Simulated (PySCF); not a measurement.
# What BLYP and CAM-B3LYP cost for NdN3O6

NdN3O6 has 10 atoms, and is taken here as neutral and with spin multiplicity 1. A run at the CAM-B3LYP level (159 basis functions) needed 28 s in PySCF, on 4 threads of an AMD EPYC 7571, building on an earlier run. Every run below took under a minute.

Neighbour distances: Nd–O 2.41 Å, Nd–N 2.87 Å, N–O 1.26 Å. Single points with forces, run with PySCF 2.14.0. Settings: Nd lcecp-1-SVP with ECP49, O def2-SVP, N def2-SVP (159 functions); density fitting; 3 f electrons in the core, outside the multiplicity; started from an earlier run. Each one ran with 4 threads of an AMD EPYC 7571.

| Method | Energy (hartree) | HOMO–LUMO gap (eV) | Wall time |
| --- | --- | --- | --- |
| BLYP | −648.94708 | 2.71 | 22 s |
| revPBE | −648.91633 | 2.75 | 22 s |
| M06-L | −648.95262 | 3.18 | 33 s |
| CAM-B3LYP | −648.76945 | 8.07 | 28 s |

No ratio to BLYP is drawn for M06-L or CAM-B3LYP, because of a start from an earlier run.

The CAM-B3LYP run was launched with `OMP_NUM_THREADS=4 python run.py`.

Times are wall-clock times, each measured once on a host shared with other jobs, which makes it rough. The results hold for the settings shown, and need not be converged.
